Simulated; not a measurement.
In14As14H34: results and run times by method

In14As14H34 has 62 atoms, and is taken here with a charge of −1 and with spin multiplicity 2. A run at the PBE0-D4/def2-SVP level (982 basis functions) needed 39 s, on one NVIDIA H100 GPU and 10 threads of an AMD EPYC 7R13 (Zen 3). Every run below took under a minute.

Neighbour distances: In–As 2.63 to 2.77 Å, In–H 1.74 to 1.75 Å, As–H 1.53 Å. Single points, computed with an electronic-structure code. Settings: def2-SVP (982 functions); unrestricted; no search from other starts; density fitting; core potential. Hardware for each run: one NVIDIA H100 GPU and 10 threads of an AMD EPYC 7R13 (Zen 3).

Method      Energy (hartree)  Wall time  Notes
PBE-D4      −33976.80869      16 s       started from an earlier run
PBE0-D4     −33977.77641      39 s
r²SCANh-D4  −33982.16790      51 s       started from an earlier run

No ratio to PBE-D4 is drawn for PBE0-D4 or r²SCANh-D4, because of different settings or a start from an earlier run.

The PBE0-D4 run was launched with:
    dft run in.yaml --threads 10 --pin off --events-out ev --progress --plain --max-ram 110592MiB --backend cuda --devices 0, --max-vram 75GiB

Times are wall-clock times, each measured once on a host shared with other jobs, which makes it rough. The times of the program are those of a development build of December 2026. The results hold for the settings shown, and need not be converged.
